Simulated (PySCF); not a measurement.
# C2H6OP2 at 3 levels of theory: results, times and hardware

C2H6OP2 (SMILES O=P1(P)CC1) has 11 atoms, and is taken here as neutral and with spin multiplicity 1. A TDDFT calculation at the HSE06/def2-SVPD level (159 basis functions) needed 29 s in PySCF, on 1 thread of an Arm Neoverse V2.

Neighbour distances include: P–P 2.17 Å, P–O 1.47 Å, C–P 1.81 Å, C–C 1.55 Å. TDDFT calculations with polarisability, run with PySCF 2.14.0 (with in-house routines). Settings: density fitting. Hardware for each run: 1 thread of an Arm Neoverse V2.

| Method | Basis | Lowest singlet excitation (eV) | HOMO–LUMO gap (eV) | Wall time | Notes |
| --- | --- | --- | --- | --- | --- |
| HCTH407 | 6-311G** (142 functions) | 4.65 | 4.56 | 14 s | 3 singlets and 2 triplets |
| HSE06 | def2-SVPD (159 functions) | 5.41 | 6.01 | 29 s | 6 singlets and 5 triplets; Tamm–Dancoff |
| PBE0 | def2-SVPD (159 functions) | 5.44 | 6.80 | 16 s | 6 singlets and 2 triplets; also fields on a grid |

No ratio to HCTH407/6-311G** is drawn for HSE06/def2-SVPD or PBE0/def2-SVPD, since the runs differ in settings.

Times are wall-clock times, each measured once on a shared host, where other jobs can slow it. Results belong to these settings; their convergence is not shown here.
